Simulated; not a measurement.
BSiHOCl2: results and run times by method

BSiHOCl2 (SMILES ClBO[Si]Cl) has 6 atoms, and is taken here as neutral and with spin multiplicity 1. A run at the MP2/def2-TZVPP level (202 basis functions) finished in 4.5 s, on 1 thread of an Intel Xeon 6975P-C (Granite Rapids).

Neighbour distances include: Si–Cl 2.13 Å, B–Cl 1.78 Å, Si–O 1.69 Å, B–O 1.35 Å. Single points, run with an electronic-structure code. Hardware for each run: 1 thread of an Intel Xeon 6975P-C (Granite Rapids).

Method   Basis                       Energy (hartree)  Correlation energy (hartree)  HOMO–LUMO gap (eV)  Dipole (D)  Wall time  Notes
PBE0     def2-TZVPD (221 functions)  −1310.25529       –                             5.42                1.52        8.1 s      also forces
MP2      def2-TZVPP (202 functions)  −1309.09454       −0.79733                      –                   –           4.5 s      17 frozen orbitals
CCSD(T)  def2-SVP (87 functions)     −1308.41745       −0.66042                      –                   –           3.6 s      17 frozen orbitals

No ratio to PBE0/def2-TZVPD is drawn for MP2/def2-TZVPP or CCSD(T)/def2-SVP, since the runs differ in settings.

Another geometry was used too. Neighbour distances include: Si–Cl 2.04 Å, B–Cl 1.73 Å, Si–O 1.62 Å, B–O 1.31 Å. Single point, computed with an electronic-structure code. Settings: def2-SVP (87 functions); no search from other starts. r²SCAN-D4 took 1.2 s on 1 thread of an Intel Xeon 6975P-C (Granite Rapids). Result: energy −1310.11639 hartree, HOMO–LUMO gap 3.78 eV.

The MP2/def2-TZVPP run was launched with:
    dft run input.yaml --threads 1 --pin off --max-ram 2610MiB --events-out events.jsonl --progress --plain --runs-dir runs

Times are wall-clock times, each measured once on a host shared with other jobs, which makes it rough. The program was a development build of December 2026, and later builds may differ in speed. Unless noted, its times include a search for a lower state from other starts. Results belong to these settings; their convergence is not shown here.
